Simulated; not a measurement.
C4H12Si2 at 2 levels of theory: results, times and hardware

C4H12Si2 (SMILES [SiH3]CC1C[SiH2]C1) has 18 atoms, and is taken here as neutral and with spin multiplicity 1. A run at the r²SCAN-D4/def2-SVP level (152 basis functions) took 2.5 s, on 4 threads of an Arm Neoverse V1. Every run below took under ten seconds.

Neighbour distances: Si–C 1.90 to 1.91 Å, C–C 1.52 to 1.55 Å, Si–H 1.46 to 1.47 Å, C–H 1.09 to 1.10 Å. Single points, run with an electronic-structure code. Hardware for each run: 4 threads of an Arm Neoverse V1.

Method     Basis                     Energy (hartree)  Wall time  Notes
r²SCAN-D4  def2-SVP (152 functions)  −738.14797        2.5 s      no search from other starts
HF         STO-3G (50 functions)     −727.83615        0.22 s

No cost ratio is given, since the runs differ in settings.

The r²SCAN-D4/def2-SVP run was launched with:
    dft run input.yaml --threads 4 --pin off --max-ram 7830MiB --events-out events.jsonl --progress --plain --runs-dir runs

Times are wall-clock times, each measured once on a shared host, where other jobs can slow it. The program was a development build of December 2026, and later builds may differ in speed. Unless noted, its times include a search for a lower state from other starts. The results hold for the settings shown, and need not be converged.
